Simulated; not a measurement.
# Timings for ZnSiHOF: HF and r²SCAN

ZnSiHOF has 5 atoms, and is taken here as neutral and with spin multiplicity 1. A run at the r²SCAN-D4/def2-SVP level (82 basis functions) needed 4.2 s, on 1 thread of an Arm Neoverse N1. Every run below took under ten seconds.

Neighbour distances: Zn–Si 2.49 Å, Si–F 1.62 Å, Si–O 1.51 Å, Si–H 1.45 Å. Single points, run with an electronic-structure code. Each run used 1 thread of an Arm Neoverse N1.
- r²SCAN-D4 (def2-SVP, 82 functions; no search from other starts): 4.2 s; energy −2243.98799 hartree
- HF (STO-3G, 38 functions): 2.6 s; energy −2215.18749 hartree

No cost ratio is given, since the runs differ in settings.

The r²SCAN-D4/def2-SVP run was launched with `dft run input.yaml --threads 1 --pin off --max-ram 2610MiB --events-out events.jsonl --progress --plain --runs-dir runs`.

Times are wall-clock times, each measured once on a host shared with other jobs, which makes it rough. The times of the program are those of a development build of December 2026. Unless noted, its times include a search for a lower state from other starts. The results hold for the settings shown, and need not be converged.
